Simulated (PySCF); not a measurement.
Timings for C5H10BP: LDA and PBE0

C5H10BP (SMILES CB(C)P1C=C1C) has 17 atoms, and is taken here as neutral and with spin multiplicity 1. A TDDFT calculation at the PBE0/def2-SVPD level (224 basis functions) finished in 39 s in PySCF, on 1 thread of an Arm Neoverse V1. Every run below took under a minute.

Neighbour distances include: C–P 1.88 to 1.89 Å, B–P 1.92 Å, C–C 1.29 to 1.46 Å, B–C 1.58 Å. TDDFT calculations with polarisability, computed with PySCF 2.14.0 (with in-house routines). Settings: density fitting. Each run used 1 thread of an Arm Neoverse V1.

Method  Basis                      Lowest singlet excitation (eV)  HOMO–LUMO gap (eV)  Wall time  Notes
LDA     cc-pVDZ (152 functions)    2.90                            2.73                8.7 s      1 singlet and 5 triplets; continuum solvent, tetrahydrofuran
PBE0    def2-SVPD (224 functions)  3.17                            4.67                39 s       6 singlets and 2 triplets; also fields on a grid

No cost ratio is given, since the runs differ in settings.

Each time is the wall time of a single run on a host shared with other jobs, which makes it rough. The results hold for the settings shown, and need not be converged.
